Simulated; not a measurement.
The cost of calculations on BN2H2F

BN2H2F (SMILES NN=BF) has 6 atoms, and is taken here as neutral and with spin multiplicity 1. A run at the r²SCAN-D4/def2-SVP level (66 basis functions) took 1.1 s, on 1 thread of an Arm Neoverse V2. Every run below took under ten seconds.

Neighbour distances: B–F 1.30 Å, N–N 1.37 Å, B–N 1.24 Å, N–H 1.02 Å. Single points, computed with an electronic-structure code. Each run used 1 thread of an Arm Neoverse V2.

Method     Basis                    Energy (hartree)  Wall time  Notes
r²SCAN-D4  def2-SVP (66 functions)  −235.10004        1.1 s      no search from other starts
HF         STO-3G (22 functions)    −231.04587        0.56 s

No ratio is drawn from the two times, since the runs differ in settings.

The r²SCAN-D4/def2-SVP run was launched with:
    dft run input.yaml --threads 1 --pin off --max-ram 2610MiB --events-out events.jsonl --progress --plain --runs-dir runs

Each time is the wall time of a single run on a shared host, where other jobs can slow it. The program was a development build of December 2026, and later builds may differ in speed. Unless noted, its times include a search for a lower state from other starts. The results hold for the settings shown, and need not be converged.
